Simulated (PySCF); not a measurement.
# Timings for C3H11BrGe2Si: CAM-B3LYP and PBE0

C3H11BrGe2Si (SMILES [SiH3][GeH]([GeH2][Br])[CH]1CC1) has 18 atoms, and is taken here as neutral and with spin multiplicity 1. An NMR calculation at the PBE0/6-31G* level (178 basis functions) took 30 s in PySCF, on 1 thread of an Intel Xeon 6975P-C (Granite Rapids). Every run below took under a minute.

Neighbour distances include: Ge–Br 2.34 Å, Ge–Ge 2.38 Å, Ge–Si 2.35 Å, Ge–C 1.99 Å. NMR calculation, computed with PySCF 2.14.0 (with in-house routines). Settings: cc-pVDZ (196 functions); density fitting. CAM-B3LYP took 58 s on 1 thread of an Intel Xeon 6975P-C (Granite Rapids). Result: mean C shielding 194.2 ppm, mean H shielding 29.36 ppm, HOMO–LUMO gap 9.17 eV.

Another geometry was used too. Neighbour distances include: Ge–Br 2.30 Å, Ge–Ge 2.45 Å, Ge–Si 2.38 Å, Ge–C 1.97 Å. NMR calculation, run with PySCF 2.14.0 (with in-house routines). Settings: 6-31G* (178 functions); density fitting. PBE0 took 30 s on 1 thread of an Intel Xeon 6975P-C (Granite Rapids). Result: mean C shielding 191.3 ppm, mean H shielding 29.62 ppm, HOMO–LUMO gap 6.79 eV.

Times are wall-clock times, each measured once on a shared host, where other jobs can slow it. The results hold for the settings shown, and need not be converged.
